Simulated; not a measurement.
# What PBE and HSE06 cost for Ga48N49

The system is a supercell of composition Ga48N49. A run at the HSE06 level (97 atoms, 1×1×1 k mesh) finished in 3.4 min, on one NVIDIA H100 GPU and 4 threads of an AMD EPYC 7R13 (Zen 3). Every run below took under ten minutes.

Cell: 97 atoms, edges of 9.548, 11.025 and 10.371 Å, angles of 90°, 11.26 Å³ per atom. Single points with forces, populations and analysis of states, run with an electronic-structure code. Settings: spin-polarised; total moment held. Each one ran with one NVIDIA H100 GPU and 4 threads of an AMD EPYC 7R13 (Zen 3).

| Method | Basis | k mesh | Gap (eV) | Largest force (eV/Å) | Net moment (μB) | Wall time | Notes |
| --- | --- | --- | --- | --- | --- | --- | --- |
| LDA | PAW, 420 eV | 1×1×1 shifted | 0.26 | 0.198 | 1.00 | 8.5 s | symmetry off |
| PBE | PAW, 420 eV | 1×1×1 shifted | 0.60 | 0.125 | 1.00 | 21 s | symmetry off |
| r²SCAN | PAW, 500 eV | 1×1×1 shifted | 1.14 | 0.144 | 1.00 | 61 s | symmetry off |
| HSE06 | PAW, 420 eV | 1×1×1 | 2.05 | 0.422 | 1.00 | 3.4 min |  |
| PBE0 | PAW, 420 eV | 1×1×1 shifted | 2.84 | 0.456 | 1.00 | 5.4 min | symmetry off |

No ratio to PBE is drawn for r²SCAN, HSE06 or PBE0, because of different settings or possibly different states.

The HSE06 run was launched with `dft run in.yaml --threads 4 --pin off --max-ram 42750MiB --runs-dir r --events-out ev --progress --plain --backend cuda --devices 0, --max-vram 37GiB`.

Times are wall-clock times, each measured once on a shared host, where other jobs can slow it. Other jobs may have used the GPU too. The times of the program are those of a development build of December 2026. With spin, its times can include a search for a lower state. Gaps lie between the cell's highest filled and lowest empty level on the k mesh. Some runs may not have reached the lowest state. The results hold for the settings shown, and need not be converged.
